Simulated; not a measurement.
# What PBE and CCSD(T) cost for CH5BFNSi

CH5BFNSi has 10 atoms, and is taken here as neutral and with spin multiplicity 1. A run at the CCSD(T)/def2-TZVPP level (236 basis functions) took 41 s, on 8 threads of an Intel Xeon Platinum 8259CL (Cascade Lake). Every run below took under a minute.

Neighbour distances include: Si–N 1.77 Å, B–Si 1.92 Å, B–F 1.32 Å, C–N 1.44 Å. The geometry need not be a minimum. Single points, run with an electronic-structure code. Each one ran with 8 threads of an Intel Xeon Platinum 8259CL (Cascade Lake).

| Method | Basis | Energy (hartree) | Correlation energy (hartree) | HOMO–LUMO gap (eV) | Wall time | Notes |
| --- | --- | --- | --- | --- | --- | --- |
| LDA | def2-TZVPP (236 functions) | −507.30644 | – | – | 0.85 s |  |
| PBE-D4 | def2-TZVPP (236 functions) | −509.80573 | – | – | 1.1 s |  |
| B97M-V | def2-TZVPP (236 functions) | −510.10036 | – | – | 4.1 s |  |
| r²SCAN-D4 | def2-TZVPP (236 functions) | −510.06757 | – | – | 2.1 s |  |
| B3LYP-D4 | def2-TZVPP (236 functions) | −510.24662 | – | – | 1.5 s |  |
| PBE0-D4 | def2-TZVPP (236 functions) | −509.84643 | – | 6.91 | 1.6 s |  |
| ωB97M-V | def2-TZVPP (236 functions) | −510.10610 | – | – | 4.0 s |  |
| B2PLYP | def2-TZVPP (236 functions) | −509.92699 | – | – | 2.9 s | 9 frozen orbitals |
| MP2 | def2-QZVPP (448 functions) | −509.36024 | −0.90387 | – | 12 s | 9 frozen orbitals |
| RPA@PBE | def2-TZVPP (236 functions) | −509.74619 | −1.36891 | – | 2.8 s | 9 frozen orbitals |
| CCSD(T) | def2-TZVPP (236 functions) | −509.34522 | −0.90796 | – | 41 s | 9 frozen orbitals |

At the same numerical settings on the same kind of machine, B2PLYP/def2-TZVPP took about 2.5 times as long as PBE-D4/def2-TZVPP, RPA@PBE/def2-TZVPP about 2.4 times and CCSD(T)/def2-TZVPP about 36 times. No ratio to PBE-D4/def2-TZVPP is drawn for MP2/def2-QZVPP, since the runs differ in settings.

The CCSD(T)/def2-TZVPP run was launched with `dft run in.yaml --threads 8 --pin off --events-out ev --progress --plain --max-ram 19148MiB`.

Each time is the wall time of a single run on a shared host, where other jobs can slow it. The program was a development build of December 2026, and later builds may differ in speed. Unless noted, its times include a search for a lower state from other starts. Results belong to these settings; their convergence is not shown here.
